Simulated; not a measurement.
# What PBEsol and r²SCAN cost for CuSi

The system is a crystal of composition CuSi. A relaxation of cell and atoms at the r²SCAN level (4 atoms, 6×6×6 k mesh) took 2.1 min, on 1 thread of an Arm Neoverse V2. Every run below took under five minutes.

Starting cell: 4 atoms, space group Cmcm, edges of 5.195, 5.195 and 3.488 Å, angles of 90°, 90° and 133.9°, 16.94 Å³ per atom. Relaxation of cell and atoms, computed with an electronic-structure code. Settings: plane waves to 500 eV with PAW; a 6×6×6 k mesh; no spin polarisation. r²SCAN took 2.1 min on 1 thread of an Arm Neoverse V2. Result: relaxed volume 13.75 Å³/atom, no gap.

Starting cell: 4 atoms, space group Cmcm, edges of 5.168, 5.168 and 3.453 Å, angles of 90°, 90° and 134.5°, 16.45 Å³ per atom. Relaxation of cell and atoms, computed with an electronic-structure code. Settings: plane waves to 420 eV with PAW; a 6×6×6 k mesh; no spin polarisation. PBEsol took 56 s on 1 thread of an Intel Xeon Platinum 8175M (Skylake). Result: relaxed volume 13.49 Å³/atom, no gap.

The r²SCAN run was launched with `dft run input.yaml --threads 1 --pin off --max-ram 2560MiB --backend cpu --events-out ev --progress --plain --runs-dir out`.

Each time is the wall time of a single run on a host shared with other jobs, which makes it rough. The times of the program are those of a development build of December 2026. Results belong to these settings; their convergence is not shown here.
